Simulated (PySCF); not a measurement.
What PBE and PBE0 cost for C2H4BFO3

C2H4BFO3 (SMILES OB1OCC(F)O1) has 11 atoms, and is taken here as neutral and with spin multiplicity 1. An NMR calculation at the PBE0/pcSseg-1 level (139 basis functions) finished in 11 s in PySCF, on 1 thread of an Arm Neoverse V1. Every run below took under a minute.

Neighbour distances include: C–F 1.37 Å, C–O 1.38 to 1.41 Å, B–O 1.34 to 1.38 Å, C–C 1.54 Å. NMR calculations, computed with PySCF 2.14.0 (with in-house routines). Settings: pcSseg-1 (139 functions); density fitting. Each run used 1 thread of an Arm Neoverse V1.

Method     Mean C shielding (ppm)  Mean H shielding (ppm)  HOMO–LUMO gap (eV)  Wall time
OPBE       92.8                    26.82                   7.65                18 s
PBE        83.1                    26.75                   7.46                17 s
B97-2      91.4                    27.02                   9.82                11 s
BHandHLYP  93.3                    27.11                   12.44               11 s
PBE0       91.1                    26.89                   10.11               11 s

With matching settings and hardware, PBE0 took about 0.66 times as long as PBE. A ratio under one can come from fewer iterations or a quieter host.

Times are wall-clock times, each measured once on a shared host, where other jobs can slow it. The results hold for the settings shown, and need not be converged.
